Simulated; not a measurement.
Timings for C3H12GeSi: HF and r²SCAN

C3H12GeSi (SMILES CC[CH]([SiH3])[GeH3]) has 17 atoms, and is taken here as neutral and with spin multiplicity 1. A run at the r²SCAN-D4/def2-SVP level (152 basis functions) took 2.4 s, on 4 threads of an Arm Neoverse V1. Every run below took under ten seconds.

Neighbour distances include: Ge–C 1.98 Å, Si–C 1.91 Å, C–C 1.52 to 1.53 Å, Ge–H 1.50 Å. Single points, computed with an electronic-structure code. Each one ran with 4 threads of an Arm Neoverse V1.

Method     Basis                     Energy (hartree)  Wall time  Notes
r²SCAN-D4  def2-SVP (152 functions)  −2487.46931       2.4 s      no search from other starts
HF         STO-3G (54 functions)     −2456.59937       0.24 s

No ratio is drawn from the two times, since the runs differ in settings.

The r²SCAN-D4/def2-SVP run was launched with:
    dft run input.yaml --threads 4 --pin off --max-ram 7830MiB --events-out events.jsonl --progress --plain --runs-dir runs

Each time is the wall time of a single run on a shared host, where other jobs can slow it. The program was a development build of December 2026, and later builds may differ in speed. Unless noted, its times include a search for a lower state from other starts. The results hold for the settings shown, and need not be converged.
